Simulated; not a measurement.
# The cost of calculations on C7H21FP2Pd

C7H21FP2Pd has 32 atoms, and is taken here as neutral and with spin multiplicity 1. A run at the MP2/def2-SVP level (284 basis functions) needed 14 s, on 6 threads of an Intel Xeon at 2.7 GHz, building on an earlier run.

Neighbour distances include: Pd–P 2.29 Å, Pd–F 2.09 Å, Pd–C 2.04 Å, C–P 1.84 Å. Single points, computed with an electronic-structure code. Settings: no search from other starts. Each one ran with 6 threads of an Intel Xeon at 2.7 GHz.

| Method | Basis | Energy (hartree) | Correlation energy (hartree) | HOMO–LUMO gap (eV) | Wall time | Notes |
| --- | --- | --- | --- | --- | --- | --- |
| PBE-D4 | def2-SVP (284 functions) | −1188.65981 | – | 3.62 | 6.0 s | core potential; started from an earlier run |
| r²SCAN-D4 | def2-TZVP (488 functions) | −1189.92727 | – | 4.01 | 14 s | core potential; started from an earlier run |
| HF | STO-3G (106 functions) | −5935.31025 | – | 12.18 | 2.5 s |  |
| PBE0-D4 | def2-SVP (284 functions) | −1188.74172 | – | 6.12 | 11 s | core potential; started from an earlier run |
| MP2 | def2-SVP (284 functions) | −1186.68440 | −1.91635 | – | 14 s | 18 frozen orbitals; core potential; started from an earlier run |

No ratio to PBE-D4/def2-SVP is drawn for r²SCAN-D4/def2-TZVP, PBE0-D4/def2-SVP or MP2/def2-SVP, because of different settings or a start from an earlier run.

The MP2/def2-SVP run was launched with `dft run in.yaml --threads 6 --pin off --events-out ev --progress --plain --max-ram 7833MiB`.

Times are wall-clock times, each measured once on a shared host, where other jobs can slow it. The times of the program are those of a development build of December 2026. Results belong to these settings; their convergence is not shown here.
